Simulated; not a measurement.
# Zn2F2: results and run times by method

Zn2F2 has 4 atoms, and is taken here as neutral and with spin multiplicity 3, which need not be its ground state. A run at the PBE0-D4/def2-TZVP level (158 basis functions) needed 7.0 s, on 4 threads of an Arm Neoverse V1. Every run below took under a minute.

Neighbour distances: Zn–F 1.71 to 1.95 Å. Single points, run with an electronic-structure code. Settings: def2-TZVP (158 functions); unrestricted; no search from other starts. Each one ran with 4 threads of an Arm Neoverse V1.
- PBE-D4 (started from an earlier run): 11 s; energy −3757.80730 hartree
- r²SCAN-D4 (started from an earlier run): 18 s; energy −3758.41678 hartree
- PBE0-D4: 7.0 s; energy −3757.83833 hartree

No ratio to PBE-D4 is drawn for r²SCAN-D4 or PBE0-D4, because of different settings or a start from an earlier run.

The PBE0-D4 run was launched with `dft run in.yaml --threads 4 --pin off --events-out ev --progress --plain --max-ram 3916MiB`.

Each time is the wall time of a single run on a shared host, where other jobs can slow it. The times of the program are those of a development build of December 2026. The results hold for the settings shown, and need not be converged.
